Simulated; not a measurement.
Au2H3 at 3 levels of theory: results, times and hardware

Au2H3 has 5 atoms, and is taken here with a charge of +1 and with spin multiplicity 1. A run at the PBE0-D4/def2-TZVP level (98 basis functions) needed 1.2 s, on 4 threads of an Arm Neoverse V1.

Neighbour distances: Au–Au 2.68 Å, Au–H 1.59 to 1.85 Å. Single points, run with an electronic-structure code. Settings: def2-TZVP (98 functions); core potential. Each one ran with 4 threads of an Arm Neoverse V1.

Method     Energy (hartree)  HOMO–LUMO gap (eV)  Wall time  Notes
PBE-D4     −272.98232        0.48                1.1 s      no search from other starts; started from an earlier run
r²SCAN-D4  −273.01369        0.66                2.3 s      no search from other starts; started from an earlier run
PBE0-D4    −272.86976        1.98                1.2 s

No ratio to PBE-D4 is drawn for r²SCAN-D4 or PBE0-D4, because of different settings or a start from an earlier run.

The PBE0-D4 run was launched with:
    dft run in.yaml --threads 4 --pin off --events-out ev --progress --plain --max-ram 3916MiB

Each time is the wall time of a single run on a host shared with other jobs, which makes it rough. The times of the program are those of a development build of December 2026. Unless noted, its times include a search for a lower state from other starts. Results belong to these settings; their convergence is not shown here.
